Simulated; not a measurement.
# Timings for Si3NH8F: r²SCAN, CCSD(T) and more

Si3NH8F (SMILES N[SiH2][SiH2][SiH2]F) has 13 atoms, and is taken here as neutral and with spin multiplicity 1. A run at the CCSD(T)/def2-SVP level (122 basis functions) needed 16 s, on 2 threads of an Arm Neoverse V2.

Neighbour distances include: Si–Si 2.35 to 2.37 Å, Si–F 1.64 Å, Si–N 1.74 Å, Si–H 1.49 to 1.50 Å. Single points, run with an electronic-structure code. Hardware for each run: 2 threads of an Arm Neoverse V2.

| Method | Basis | Energy (hartree) | Correlation energy (hartree) | Wall time | Notes |
| --- | --- | --- | --- | --- | --- |
| MP2 | def2-TZVPP (300 functions) | −1026.36840 | −0.83871 | 10 s | 17 frozen orbitals |
| CCSD(T) | def2-SVP (122 functions) | −1025.75524 | −0.73913 | 16 s | 17 frozen orbitals |

No ratio is drawn from the two times, since the runs differ in settings.

Another geometry was used too. Neighbour distances include: Si–Si 2.30 to 2.33 Å, Si–F 1.62 Å, Si–N 1.73 Å, Si–H 1.46 to 1.48 Å. Single point, run with an electronic-structure code. Settings: def2-SVP (122 functions); no search from other starts. r²SCAN-D4 took 2.8 s on 2 threads of an Arm Neoverse V2. Result: energy −1027.39382 hartree, HOMO–LUMO gap 4.76 eV.

The CCSD(T)/def2-SVP run was launched with `dft run input.yaml --threads 2 --pin off --max-ram 5220MiB --events-out events.jsonl --progress --plain --runs-dir runs`.

Each time is the wall time of a single run on a host shared with other jobs, which makes it rough. The program was a development build of December 2026, and later builds may differ in speed. Unless noted, its times include a search for a lower state from other starts. Results belong to these settings; their convergence is not shown here.
